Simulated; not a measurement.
# C2H7ClMg: results and run times by method

C2H7ClMg has 11 atoms, and is taken here as neutral and with spin multiplicity 1. A geometry optimisation at the PBE0/def2-SVP level (99 basis functions) needed 15 s, on 2 threads of an Intel Xeon 6975P-C (Granite Rapids). Every run below took under five minutes.

Neighbour distances at the start: Mg–Cl 2.38 Å, Mg–C 2.08 Å, C–H 1.09 to 1.10 Å. No bond of normal length joins CH3ClMg and CH4, which come within 2.63 Å. Geometry optimisation, run with an electronic-structure code. Settings: def2-SVP (99 functions). PBE0 took 15 s on 2 threads of an Intel Xeon 6975P-C (Granite Rapids). Result: energy −740.13917 hartree, dipole 2.50 D.

Neighbour distances at the start: Mg–Cl 2.38 Å, Mg–C 2.07 Å, C–H 1.09 to 1.10 Å. No bond of normal length joins CH3ClMg and CH4, which come within 2.64 Å. Geometry optimisation, run with an electronic-structure code. Settings: 6-31G* (82 functions). r²SCAN-D4 took 61 s on 2 threads of an Arm Neoverse V2. Result: energy −740.62722 hartree, dipole 3.13 D.

The PBE0/def2-SVP run was launched with `dft run input.yaml --threads 2 --pin off --max-ram 3072MiB --backend cpu --events-out ev --progress --plain --runs-dir out`.

Each time is the wall time of a single run on a host shared with other jobs, which makes it rough. The program was a development build of December 2026, and later builds may differ in speed. Unless noted, its times include a search for a lower state from other starts. The results hold for the settings shown, and need not be converged.
